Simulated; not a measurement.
How long does HSE06 take for Sr31CO32?

The system is a supercell of composition Sr31CO32. A run at the HSE06 level (64 atoms, 1×1×1 shifted k mesh) finished in 15 s, on one NVIDIA GB200 GPU and 8 threads of an Arm Neoverse V2. Every run below took under a minute.

Cell: 64 atoms, edges of 10.245 Å, angles of 90°, 16.80 Å³ per atom. Single point with forces, populations and analysis of states, computed with an electronic-structure code. Settings: plane waves to 420 eV with PAW; a 1×1×1 shifted k mesh; no spin polarisation; symmetry off. HSE06 took 15 s on one NVIDIA GB200 GPU and 8 threads of an Arm Neoverse V2. Result: gap 4.39 eV, largest force 1.745 eV/Å.

The forces show that the atoms are well away from equilibrium.

Starting cell: 64 atoms, edges of 10.245 Å, angles of 90°, 16.80 Å³ per atom. Its atoms' positions may differ from those above. Relaxation of the atoms, computed with an electronic-structure code. Further output: populations. Settings: plane waves to 420 eV with PAW; a 1×1×1 shifted k mesh; no spin polarisation; symmetry off. PBEsol took 9.9 s on one NVIDIA GB200 GPU and 8 threads of an Arm Neoverse V2. Result: gap 2.99 eV.

The HSE06 run was launched with:
    dft run in.yaml --threads 8 --pin off --max-ram 118750MiB --runs-dir r --events-out ev --progress --plain --backend cuda --devices 0, --max-vram 170GiB

Each time is the wall time of a single run on a shared host, where other jobs can slow it. Other jobs may have used the GPU too. The program was a development build of December 2026, and later builds may differ in speed. Gaps lie between the cell's highest filled and lowest empty level on the k mesh. The results hold for the settings shown, and need not be converged.
